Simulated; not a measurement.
# CH5O3SSi: results and run times by method

CH5O3SSi has 11 atoms, and is taken here with a charge of −1 and with spin multiplicity 1. A run at the B3LYP-D4/def2-TZVP level (228 basis functions) finished in 17 s, on 1 thread of an Intel Xeon at 2.5 GHz (Skylake/Cascade Lake). Every run below took under a minute.

Neighbour distances include: Si–S 2.31 Å, Si–O 1.85 Å, C–O 1.20 to 1.38 Å, S–H 1.32 Å. Single points, computed with an electronic-structure code. Settings: def2-TZVP (228 functions). Each run used 1 thread of an Intel Xeon at 2.5 GHz (Skylake/Cascade Lake).

| Method | Energy (hartree) | Wall time |
| --- | --- | --- |
| PBE | −954.13094 | 11 s |
| PBEsol-D3(BJ) | −952.05459 | 11 s |
| B3LYP-D4 | −954.79463 | 17 s |

With matching settings and hardware, B3LYP-D4 took about 1.5 times as long as PBE.

The B3LYP-D4 run was launched with `dft run job.yaml --threads 1 --pin off --max-ram 2610MiB --events-out events.jsonl --progress --plain --runs-dir runs`.

Times are wall-clock times, each measured once on a shared host, where other jobs can slow it. The times of the program are those of a development build of December 2026. Unless noted, its times include a search for a lower state from other starts. Results belong to these settings; their convergence is not shown here.
